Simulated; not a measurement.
# C8Bi at 8 levels of theory: results, times and hardware

C8Bi has 9 atoms, and is taken here with a charge of +1 and with spin multiplicity 1. A run at the CCSD(T)/def2-SVP level (138 basis functions) needed 60 s, on 4 threads of an Arm Neoverse V2, building on an earlier run.

Neighbour distances: C–Bi 2.21 Å, C–C 1.26 to 1.36 Å. Single points, run with an electronic-structure code. Settings: no search from other starts; core potential; started from an earlier run. Each run used 4 threads of an Arm Neoverse V2.

| Method | Basis | Energy (hartree) | Correlation energy (hartree) | HOMO–LUMO gap (eV) | Wall time | Notes |
| --- | --- | --- | --- | --- | --- | --- |
| BLYP-D4 | def2-TZVP (298 functions) | −518.89085 | – | 0.31 | 4.0 s |  |
| PBE-D4 | def2-TZVP (298 functions) | −518.62268 | – | 0.31 | 5.0 s | also forces |
| r²SCAN-D4 | def2-TZVP (298 functions) | −518.86520 | – | 0.38 | 7.5 s |  |
| PBE0-D4 | def2-TZVP (298 functions) | −518.55965 | – | 1.55 | 11 s |  |
| r²SCANh-D4 | def2-TZVP (298 functions) | −518.81024 | – | 0.86 | 10 s |  |
| B2PLYP | def2-TZVP (298 functions) | −518.46361 | – | – | 13 s | 12 frozen orbitals |
| MP2 | def2-TZVP (298 functions) | −517.51989 | −1.60713 | – | 19 s | 12 frozen orbitals |
| CCSD(T) | def2-SVP (138 functions) | −516.76329 | −1.20001 | – | 60 s | 12 frozen orbitals |

No ratio to PBE-D4/def2-TZVP is drawn for the higher levels, since the runs differ in settings.

The CCSD(T)/def2-SVP run was launched with `dft run in.yaml --threads 4 --pin off --events-out ev --progress --plain --max-ram 4787MiB`.

Times are wall-clock times, each measured once on a host shared with other jobs, which makes it rough. The times of the program are those of a development build of December 2026. The results hold for the settings shown, and need not be converged.
